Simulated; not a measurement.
# The cost of calculations on SiNHO

SiNHO has 4 atoms, and is taken here as neutral and with spin multiplicity 3, which need not be its ground state. A run at the CCSD(T)/def2-QZVPP level (214 basis functions) needed 6.8 min, on 4 threads of an Arm Neoverse V2.

Neighbour distances: Si–O 1.51 Å, Si–N 1.56 Å, N–H 1.00 Å. Single points, computed with an electronic-structure code. Settings: unrestricted.

| Method | Basis | Energy (hartree) | Correlation energy (hartree) | Wall time | Hardware | Notes |
| --- | --- | --- | --- | --- | --- | --- |
| PBE | cc-pVDZ (51 functions) | −419.62211 | – | 4.5 s | 1 thread, Arm Neoverse V1 |  |
| r²SCAN | cc-pVDZ (51 functions) | −419.81709 | – | 8.0 s | 1 thread, Arm Neoverse V1 |  |
| HF | cc-pVDZ (51 functions) | −418.67164 | – | 1.9 s | 1 thread, Arm Neoverse V1 |  |
| B3LYP | cc-pVDZ (51 functions) | −419.91979 | – | 2.8 s | 1 thread, Arm Neoverse V1 |  |
| PBE0 | cc-pVDZ (51 functions) | −419.63516 | – | 3.5 s | 1 thread, Arm Neoverse V1 |  |
| ωB97M-V | cc-pVDZ (51 functions) | −419.84423 | – | 15 s | 1 thread, Arm Neoverse V1 |  |
| B2PLYP | cc-pVDZ (51 functions) | −419.66369 | – | 7.0 s | 1 thread, Arm Neoverse V1 | 7 frozen orbitals |
| MP2 | cc-pVDZ (51 functions) | −419.07450 | −0.40285 | 3.4 s | 1 thread, Arm Neoverse V1 | 7 frozen orbitals |
| RPA@PBE | cc-pVDZ (51 functions) | −419.28725 | −0.67606 | 8.0 s | 1 thread, Arm Neoverse V1 | 7 frozen orbitals |
| CCSD(T) | cc-pVDZ (51 functions) | −419.10950 | −0.43786 | 19 s | 1 thread, Arm Neoverse V1 | 7 frozen orbitals |
| CCSD(T) | def2-TZVPP (118 functions) | −419.30688 | −0.54341 | 26 s | 1 × NVIDIA H100 + 2 threads, AMD EPYC 7R13 (Zen 3) | 7 frozen orbitals |
| CCSD(T) | def2-QZVPP (214 functions) | −419.36097 | −0.58096 | 6.8 min | 4 threads, Arm Neoverse V2 | 7 frozen orbitals |
| CCSDT | STO-3G (20 functions) | −413.69032 | −0.16557 | 3.9 s | 1 thread, Arm Neoverse V1 | 7 frozen orbitals; no search from other starts; also forces |
| CCSDT(Q) | cc-pVDZ (51 functions) | −419.11508 | −0.44343 | 5.9 min | 1 thread, Arm Neoverse V1 | 7 frozen orbitals |

No ratio to PBE/cc-pVDZ is drawn for the higher levels, because of different hardware or settings or searches for a lower state. ⟨S²⟩ of the unrestricted determinant reaches 2.38, against 2.00 for a pure spin state. CCSDT(Q)/cc-pVDZ lies 5.58 millihartree below CCSD(T)/cc-pVDZ. The T1 diagnostic reaches 0.075, so coupled cluster is less dependable here than usual.

The CCSD(T)/def2-QZVPP run was launched with `dft run in.yaml --threads 4 --pin off --events-out ev --progress --plain --max-ram 9574MiB`.

Times are wall-clock times, each measured once on a shared host, where other jobs can slow it. Other jobs may have used the GPU too. The program was a development build of December 2026, and later builds may differ in speed. Unless noted, its times include a search for a lower state from other starts. The results hold for the settings shown, and need not be converged.
